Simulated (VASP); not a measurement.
# PtGa2: results and run times by method

The system is a crystal of composition PtGa2. A relaxation of cell and atoms at the r²SCAN level (3 atoms, 9×9×9 k mesh) finished in 13 min in VASP, with 1 MPI rank on an Intel Xeon Platinum 8259CL (Cascade Lake).

Starting cell: 3 atoms, space group Fm-3m, edges of 4.180 Å, angles of 60°, 17.21 Å³ per atom. Relaxations of cell and atoms, computed with VASP 6.6.1. Settings: plane waves to 600 eV with PAW (Ga_d, Pt); no spin polarisation.

| Method | k mesh | Relaxed volume (Å³/atom) | Gap (eV) | Wall time | Hardware |
| --- | --- | --- | --- | --- | --- |
| PBE | 12×12×12 | 18.10 | none | 2.8 min | 1 MPI rank, AMD EPYC 9R45 (Zen 5) |
| PBEsol | 12×12×12 | 17.30 | none | 2.8 min | 1 MPI rank, AMD EPYC 9R45 (Zen 5) |
| r²SCAN | 9×9×9 | 17.41 | none | 13 min | 1 MPI rank, Intel Xeon Platinum 8259CL (Cascade Lake) |

No ratio to PBE is drawn for r²SCAN, since the runs differ in hardware and settings. The time of r²SCAN includes a first step with PBE, which took 63 s.

Each step of the r²SCAN run was launched with `mpirun -np 1 vasp_std > vasp.out`.

Times are wall-clock times, each measured once on a host shared with other jobs, which makes it rough. The results hold for the settings shown, and need not be converged.
